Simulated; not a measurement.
The cost of calculations on MgPd5

The system is a crystal of composition MgPd5. A relaxation of cell and atoms at the r²SCAN level (6 atoms, 12×12×12 k mesh) needed 9.4 min, on 4 threads of an Intel Xeon at 2.5 GHz (Skylake/Cascade Lake). Every run below took under ten minutes.

Starting cell: 6 atoms, space group R32, edges of 5.388 Å, angles of 53.4°, 15.56 Å³ per atom. Relaxations of cell and atoms, run with an electronic-structure code. Settings: a 12×12×12 k mesh; no spin polarisation.

Method      Basis        Relaxed volume (Å³/atom)  Gap (eV)  Wall time  Hardware
PBE-D3(BJ)  PAW, 420 eV  14.88                     none      9.4 min    1 thread, Arm Neoverse V1
r²SCAN      PAW, 500 eV  15.12                     none      9.4 min    4 threads, Intel Xeon at 2.5 GHz (Skylake/Cascade Lake)

No ratio is drawn from the two times, since the runs differ in hardware and settings.

The r²SCAN run was launched with:
    dft run input.yaml --threads 4 --pin off --max-ram 8192MiB --backend cpu --events-out ev --progress --plain --runs-dir out

Each time is the wall time of a single run on a host shared with other jobs, which makes it rough. The program was a development build of December 2026, and later builds may differ in speed. The results hold for the settings shown, and need not be converged.
